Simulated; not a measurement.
# The cost of calculations on C5H4FNSe

C5H4FNSe (SMILES C=Cc1c[se]nc1F) has 12 atoms, and is taken here as neutral and with spin multiplicity 1. A run at the r²SCAN-D4/def2-SVP level (150 basis functions) finished in 2.6 s, on 4 threads of an Arm Neoverse V1. Every run below took under ten seconds.

Neighbour distances include: N–Se 1.77 Å, C–Se 1.84 Å, C–F 1.33 Å, C–N 1.29 Å. Single points, run with an electronic-structure code. Each run used 4 threads of an Arm Neoverse V1.
- r²SCAN-D4 (def2-SVP, 150 functions; no search from other starts): 2.6 s; energy −2748.30082 hartree
- HF (STO-3G, 57 functions): 0.32 s; energy −2714.61217 hartree

No ratio is drawn from the two times, since the runs differ in settings.

The r²SCAN-D4/def2-SVP run was launched with `dft run input.yaml --threads 4 --pin off --max-ram 7830MiB --events-out events.jsonl --progress --plain --runs-dir runs`.

Times are wall-clock times, each measured once on a host shared with other jobs, which makes it rough. The program was a development build of December 2026, and later builds may differ in speed. Unless noted, its times include a search for a lower state from other starts. The results hold for the settings shown, and need not be converged.
